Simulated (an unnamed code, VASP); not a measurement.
# How long does r²SCAN take for AsTe?

The system is a crystal of composition AsTe. A relaxation of cell and atoms at the r²SCAN level (4 atoms, 10×10×6 k mesh) needed 3.1 min in the unnamed code, on 2 threads of an Arm Neoverse V1, building on an earlier run.

Starting cell: 4 atoms, space group P6_3/mmc, edges of 4.034, 4.034 and 6.173 Å, angles of 90°, 90° and 120°, 21.74 Å³ per atom. Relaxation of cell and atoms, computed with the unnamed code. Further output: DOS, Bader charges, populations and fields on a grid. Settings: plane waves to 500 eV with PAW; a 10×10×6 k mesh; no spin polarisation; started from an earlier run. r²SCAN took 3.1 min on 2 threads of an Arm Neoverse V1. Result: relaxed volume 25.89 Å³/atom, no gap.

Starting cell: 4 atoms, space group P6_3mc, edges of 4.480, 4.480 and 7.316 Å, angles of 90°, 90° and 120°, 31.79 Å³ per atom. Relaxation of cell and atoms, run with VASP 6.6.1. Settings: plane waves to 600 eV with PAW (As, Te); a 12×12×7 k mesh; no spin polarisation. LDA result: relaxed volume 30.10 Å³/atom, no gap.

The r²SCAN run was launched with `dft run input.yaml --threads 2 --pin off --max-ram 3584MiB --backend cpu --events-out ev --progress --plain --runs-dir out`.

Each time is the wall time of a single run on a shared host, where other jobs can slow it. The times of the unnamed code are those of a development build of December 2026. Results belong to these settings; their convergence is not shown here.
